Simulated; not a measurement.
# How long does PBE0 take for PNHF?

PNHF (SMILES N=PF) has 4 atoms, and is taken here as neutral and with spin multiplicity 3, which need not be its ground state. A run at the PBE0/def2-TZVPD level (129 basis functions) needed 40 s, on 1 thread of an Intel Xeon at 2.5 GHz (Skylake/Cascade Lake).

Neighbour distances: P–F 1.63 Å, P–N 1.54 Å, N–H 1.02 Å. Single point, run with an electronic-structure code. Settings: def2-TZVPD (129 functions); unrestricted. PBE0 took 40 s on 1 thread of an Intel Xeon at 2.5 GHz (Skylake/Cascade Lake). Result: energy −496.22061 hartree.

A busy host probably lengthened the run of PBE0.

Another geometry was used too. Neighbour distances: P–F 1.68 Å, P–N 1.52 Å, N–H 1.01 Å. Single point, run with an electronic-structure code. Settings: def2-SVP (51 functions); unrestricted; no search from other starts. r²SCAN-D4 took 13 s on 1 thread of an Intel Xeon at 2.5 GHz (Skylake/Cascade Lake). Result: energy −496.07889 hartree.

A busy host probably lengthened the run of r²SCAN-D4.

The PBE0/def2-TZVPD run was launched with `dft run input.yaml --threads 1 --pin off --max-ram 2610MiB --events-out events.jsonl --progress --plain --runs-dir runs`.

Times are wall-clock times, each measured once on a host shared with other jobs, which makes it rough. The times of the program are those of a development build of December 2026. Unless noted, its times include a search for a lower state from other starts. The results hold for the settings shown, and need not be converged.
